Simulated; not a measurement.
# The cost of calculations on C5H9O2

C5H9O2 (SMILES CC[C+]1OCCO1) has 16 atoms, and is taken here with a charge of +1 and with spin multiplicity 1. A run at the CCSD(T)/def2-SVP level (143 basis functions) needed 24 s, on 4 threads of an Arm Neoverse V2. Every run below took under a minute.

Neighbour distances: C–O 1.28 to 1.47 Å, C–C 1.48 to 1.54 Å, C–H 1.10 to 1.11 Å. Single points, run with an electronic-structure code. Hardware for each run: 4 threads of an Arm Neoverse V2.

| Method | Basis | Energy (hartree) | Correlation energy (hartree) | Wall time | Notes |
| --- | --- | --- | --- | --- | --- |
| MP2 | def2-TZVPP (343 functions) | −345.48372 | −1.27096 | 6.0 s | 7 frozen orbitals |
| CCSD(T) | def2-SVP (143 functions) | −344.93955 | −1.12672 | 24 s | 7 frozen orbitals |

No ratio is drawn from the two times, since the runs differ in settings.

Another geometry was used too. Neighbour distances: C–O 1.28 to 1.44 Å, C–C 1.47 to 1.54 Å, C–H 1.09 Å. Single point, computed with an electronic-structure code. Settings: def2-SVP (143 functions); no search from other starts. r²SCAN-D4 took 1.6 s on 4 threads of an Arm Neoverse V2. Result: energy −345.68370 hartree.

The CCSD(T)/def2-SVP run was launched with `dft run input.yaml --threads 4 --pin off --max-ram 7830MiB --events-out events.jsonl --progress --plain --runs-dir runs`.

Each time is the wall time of a single run on a host shared with other jobs, which makes it rough. The times of the program are those of a development build of December 2026. Unless noted, its times include a search for a lower state from other starts. Results belong to these settings; their convergence is not shown here.
